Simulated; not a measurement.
The cost of calculations on Ni12Si12

The system is an interface cell of composition Ni12Si12. A run at the HSE06 level (24 atoms, 4×4×1 k mesh) took 4.0 min, on 8 threads of an Intel Xeon Platinum 8259CL (Cascade Lake), building on an earlier run.

Cell: 24 atoms, edges of 3.840, 3.840 and 24.399 Å, angles of 90°. Single points, run with an electronic-structure code. Settings: plane waves to 420 eV with PAW; no spin polarisation.

Method  k mesh  Gap (eV)  Wall time  Hardware                                              Notes
LDA     8×8×1   none      15 s       4 threads, Intel Xeon 6975P-C (Granite Rapids)
PBE     8×8×1   none      14 s       4 threads, Intel Xeon 6975P-C (Granite Rapids)
HSE06   4×4×1   none      4.0 min    8 threads, Intel Xeon Platinum 8259CL (Cascade Lake)  started from an earlier run

No ratio to PBE is drawn for HSE06, since the runs differ in hardware and settings.

The HSE06 run was launched with:
    dft run input.yaml --threads 8 --pin off --max-ram 23552MiB --backend cpu --events-out ev --progress --plain --runs-dir out

Times are wall-clock times, each measured once on a shared host, where other jobs can slow it. The program was a development build of December 2026, and later builds may differ in speed. The results hold for the settings shown, and need not be converged.
